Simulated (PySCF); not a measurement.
# Timings for C5H10OS: WP04 and BHandHLYP

C5H10OS (SMILES COC1SCC1C) has 17 atoms, and is taken here as neutral and with spin multiplicity 1. An NMR calculation at the BHandHLYP/pcSseg-1 level (176 basis functions) needed 31 s in PySCF, on 1 thread of an Intel Xeon at 2.7 GHz.

Neighbour distances: C–S 1.84 to 1.87 Å, C–O 1.37 to 1.40 Å, C–C 1.52 to 1.54 Å, C–H 1.10 to 1.11 Å. NMR calculations, computed with PySCF 2.14.0 (with in-house routines). Settings: pcSseg-1 (176 functions); density fitting. Hardware for each run: 1 thread of an Intel Xeon at 2.7 GHz.

| Method | Mean C shielding (ppm) | Mean H shielding (ppm) | HOMO–LUMO gap (eV) | Wall time | Notes |
| --- | --- | --- | --- | --- | --- |
| BHandHLYP | 138.9 | 28.91 | 8.78 | 31 s |  |
| WP04 | 123.5 | 28.96 | 5.75 | 36 s | continuum solvent, chloroform |

No cost ratio is given, since the runs differ in settings.

Each time is the wall time of a single run on a shared host, where other jobs can slow it. Results belong to these settings; their convergence is not shown here.
